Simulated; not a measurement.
Ta2VRe at 2 levels of theory: results, times and hardware

The system is a crystal of composition Ta2VRe. A relaxation of cell and atoms at the r²SCAN level (4 atoms, 12×12×12 k mesh) finished in 5.4 min, on 1 thread of an Arm Neoverse V1. Every run below took under ten minutes.

Starting cell: 4 atoms, space group Fm-3m, edges of 4.497 Å, angles of 60°, 16.08 Å³ per atom. Relaxations of cell and atoms, run with an electronic-structure code. Settings: a 12×12×12 k mesh. Each one ran with 1 thread of an Arm Neoverse V1.

Method  Basis        Relaxed volume (Å³/atom)  Gap (eV)  Net moment (μB)  Wall time  Notes
PBE     PAW, 420 eV  16.11                     none      –                38 s       no spin polarisation
r²SCAN  PAW, 500 eV  15.98                     none      0.92             5.4 min    spin-polarised; also populations

No ratio is drawn from the two times, since the runs differ in settings.

The r²SCAN run was launched with:
    dft run input.yaml --threads 1 --pin off --max-ram 2560MiB --backend cpu --events-out ev --progress --plain --runs-dir out

Times are wall-clock times, each measured once on a shared host, where other jobs can slow it. The program was a development build of December 2026, and later builds may differ in speed. With spin, its times can include a search for a lower state. Some runs may not have reached the lowest state. Results belong to these settings; their convergence is not shown here.
